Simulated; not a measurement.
# What PBE and r²SCAN cost for V2O5

The system is a crystal of composition V2O5. A run at the r²SCAN level (7 atoms, 6×6×6 k mesh) needed 28 s, on 1 thread of an Arm Neoverse V2, building on an earlier run. Every run below took under five minutes.

Cell: 7 atoms, space group P6mm, edges of 5.900, 5.900 and 4.860 Å, angles of 90°, 90° and 120°, 20.93 Å³ per atom. Single points, run with an electronic-structure code. Settings: a 6×6×6 k mesh; no spin polarisation. Hardware for each run: 1 thread of an Arm Neoverse V2.
- PBE (plane waves to 420 eV with PAW; also forces, stress, bands on a path, DOS, Bader charges, populations and fields on a grid): 2.3 min; gap 2.79 eV, pressure 0.0 GPa, largest force 0.003 eV/Å
- PBEsol (plane waves to 420 eV with PAW; also forces, stress, bands on a path, DOS, Bader charges and populations): 2.3 min; gap 2.77 eV, pressure −2.4 GPa, largest force 0.472 eV/Å
- r²SCAN (plane waves to 500 eV with PAW; started from an earlier run; also analysis of states): 28 s; gap 3.11 eV

No ratio to PBE is drawn for r²SCAN, since the runs differ in settings.

The r²SCAN run was launched with `dft run input.yaml --threads 1 --pin off --max-ram 2560MiB --backend cpu --events-out ev --progress --plain --runs-dir out`.

Each time is the wall time of a single run on a shared host, where other jobs can slow it. The times of the program are those of a development build of December 2026. Gaps are read on the k mesh, which can miss the band edges. Results belong to these settings; their convergence is not shown here.
